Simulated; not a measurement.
# C6H4ClN at 2 levels of theory: results, times and hardware

C6H4ClN (SMILES C#Cc1cc(Cl)c[nH]1) has 12 atoms, and is taken here as neutral and with spin multiplicity 1. A run at the r²SCAN-D4/def2-SVP level (136 basis functions) took 1.7 s, on 4 threads of an Arm Neoverse V1.

Neighbour distances include: C–Cl 1.72 Å, C–N 1.36 to 1.37 Å, C–C 1.20 to 1.41 Å, N–H 1.01 Å. Single points, run with an electronic-structure code. Hardware for each run: 4 threads of an Arm Neoverse V1.

| Method | Basis | Energy (hartree) | Wall time | Notes |
| --- | --- | --- | --- | --- |
| r²SCAN-D4 | def2-SVP (136 functions) | −745.37166 | 1.7 s | no search from other starts |
| HF | STO-3G (48 functions) | −734.95612 | 0.20 s |  |

No ratio is drawn from the two times, since the runs differ in settings.

The r²SCAN-D4/def2-SVP run was launched with `dft run input.yaml --threads 4 --pin off --max-ram 7830MiB --events-out events.jsonl --progress --plain --runs-dir runs`.

Times are wall-clock times, each measured once on a host shared with other jobs, which makes it rough. The program was a development build of December 2026, and later builds may differ in speed. Unless noted, its times include a search for a lower state from other starts. Results belong to these settings; their convergence is not shown here.
